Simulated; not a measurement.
BSiH3O2: results and run times by method

BSiH3O2 (SMILES OB1O[SiH2]1) has 7 atoms, and is taken here as neutral and with spin multiplicity 1. A run at the CCSD(T)/def2-TZVPP level (177 basis functions) needed 36 s, on 2 threads of an Arm Neoverse V1.

Neighbour distances include: Si–O 1.74 Å, B–Si 1.90 Å, B–O 1.34 to 1.35 Å, Si–H 1.48 Å. Single points, run with an electronic-structure code. Each run used 2 threads of an Arm Neoverse V1.

Method     Basis                       Energy (hartree)  Correlation energy (hartree)  HOMO–LUMO gap (eV)  Dipole (D)  Wall time  Notes
BLYP-D4    def2-TZVPP (177 functions)  −466.73019        –                             4.27                –           1.8 s
revPBE-D4  def2-TZVPP (177 functions)  −466.65082        –                             4.31                –           1.8 s
B97M-V     def2-TZVPP (177 functions)  −466.64722        –                             4.73                –           7.5 s
r²SCAN-D4  def2-TZVPP (177 functions)  −466.64059        –                             4.79                2.43        4.1 s      also forces
HSE06-D4   def2-TZVPP (177 functions)  −466.42442        –                             5.52                –           2.9 s
LC-ωPBE    def2-TZVPP (177 functions)  −466.54882        –                             11.08               –           2.2 s
PBE0-D4    def2-TZVPP (177 functions)  −466.43946        –                             6.29                –           2.6 s
B2PLYP     def2-TZVPP (177 functions)  −466.51519        –                             –                   –           4.0 s      8 frozen orbitals
MP2        def2-QZVPP (331 functions)  −466.00639        −0.73824                      –                   –           12 s       8 frozen orbitals
RPA@PBE    def2-TZVPP (177 functions)  −466.29647        −1.09750                      –                   –           4.2 s      8 frozen orbitals
CCSD(T)    def2-TZVPP (177 functions)  −465.98397        −0.73343                      –                   –           36 s       8 frozen orbitals

At the same numerical settings on the same kind of machine, B2PLYP/def2-TZVPP took about 2.2 times as long as BLYP-D4/def2-TZVPP, RPA@PBE/def2-TZVPP about 2.3 times and CCSD(T)/def2-TZVPP about 20 times. No ratio to BLYP-D4/def2-TZVPP is drawn for r²SCAN-D4/def2-TZVPP or MP2/def2-QZVPP, since the runs differ in settings.

The CCSD(T)/def2-TZVPP run was launched with:
    dft run in.yaml --threads 2 --pin off --events-out ev --progress --plain --max-ram 4352MiB

Times are wall-clock times, each measured once on a host shared with other jobs, which makes it rough. The program was a development build of December 2026, and later builds may differ in speed. Unless noted, its times include a search for a lower state from other starts. Results belong to these settings; their convergence is not shown here.
